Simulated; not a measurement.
# C4H7BO: results and run times by method

C4H7BO (SMILES BOCCC#C) has 13 atoms, and is taken here as neutral and with spin multiplicity 1. A run at the r²SCAN-D4/def2-SVP level (119 basis functions) finished in 2.5 s, on 2 threads of an Intel Xeon at 2.7 GHz. Every run below took under ten seconds.

Neighbour distances include: C–O 1.41 Å, B–O 1.32 Å, C–C 1.20 to 1.54 Å, C–H 1.05 to 1.10 Å. Single points, run with an electronic-structure code. Each one ran with 2 threads of an Intel Xeon at 2.7 GHz.

| Method | Basis | Energy (hartree) | Wall time | Notes |
| --- | --- | --- | --- | --- |
| r²SCAN-D4 | def2-SVP (119 functions) | −256.30973 | 2.5 s | no search from other starts |
| HF | STO-3G (37 functions) | −251.86716 | 0.41 s |  |

No ratio is drawn from the two times, since the runs differ in settings.

The r²SCAN-D4/def2-SVP run was launched with `dft run input.yaml --threads 2 --pin off --max-ram 4350MiB --events-out events.jsonl --progress --plain --runs-dir runs`.

Each time is the wall time of a single run on a shared host, where other jobs can slow it. The program was a development build of December 2026, and later builds may differ in speed. Unless noted, its times include a search for a lower state from other starts. The results hold for the settings shown, and need not be converged.
